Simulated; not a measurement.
# Sn7: results and run times by method

Sn7 has 7 atoms, and is taken here as neutral and with spin multiplicity 1. A run at the MP2/def2-SVP level (182 basis functions) finished in 13 s, on 4 threads of an Arm Neoverse V1, building on an earlier run. Every run below took under a minute.

Neighbour distances: Sn–Sn 2.89 to 3.41 Å. Single points, run with an electronic-structure code. Settings: no search from other starts; core potential; started from an earlier run. Each one ran with 4 threads of an Arm Neoverse V1.
- PBE-D4 (def2-TZVP, 350 functions; also forces): 12 s; energy −1500.44997 hartree, HOMO–LUMO gap 0.86 eV, dipole 0.24 D
- B97M-V (def2-TZVP, 350 functions): 47 s; energy −1500.37013 hartree, HOMO–LUMO gap 1.00 eV
- r²SCAN-D4 (def2-TZVP, 350 functions): 22 s; energy −1500.98144 hartree, HOMO–LUMO gap 1.02 eV
- PBE0-D4 (def2-TZVP, 350 functions): 36 s; energy −1500.47870 hartree, HOMO–LUMO gap 2.00 eV
- B2PLYP (def2-TZVP, 350 functions; 28 frozen orbitals): 51 s; energy −1498.96841 hartree
- MP2 (def2-SVP, 182 functions; 28 frozen orbitals): 13 s; energy −1494.38330 hartree, correlation energy −0.76516 hartree

No ratio to PBE-D4/def2-TZVP is drawn for the higher levels, since the runs differ in settings.

The MP2/def2-SVP run was launched with `dft run in.yaml --threads 4 --pin off --events-out ev --progress --plain --max-ram 4787MiB`.

Each time is the wall time of a single run on a shared host, where other jobs can slow it. The times of the program are those of a development build of December 2026. Results belong to these settings; their convergence is not shown here.
